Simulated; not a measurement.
How long does r²SCAN take for Pd2CuAl?

The system is a crystal of composition Pd2CuAl. A relaxation of cell and atoms at the r²SCAN level (4 atoms, 14×14×14 k mesh) finished in 2.8 min, on 1 thread of an Arm Neoverse V1. Every run below took under five minutes.

Starting cell: 4 atoms, space group Fm-3m, edges of 4.296 Å, angles of 60°, 14.02 Å³ per atom. Relaxations of cell and atoms, computed with an electronic-structure code. Settings: a 14×14×14 k mesh; no spin polarisation. Each run used 1 thread of an Arm Neoverse V1.

Method  Basis        Relaxed volume (Å³/atom)  Gap (eV)  Wall time
PBE     PAW, 420 eV  13.99                     none      32 s
r²SCAN  PAW, 500 eV  13.58                     none      2.8 min

No cost ratio is given, since the runs differ in settings.

The r²SCAN run was launched with:
    dft run input.yaml --threads 1 --pin off --max-ram 2560MiB --backend cpu --events-out ev --progress --plain --runs-dir out

Each time is the wall time of a single run on a shared host, where other jobs can slow it. The times of the program are those of a development build of December 2026. The results hold for the settings shown, and need not be converged.
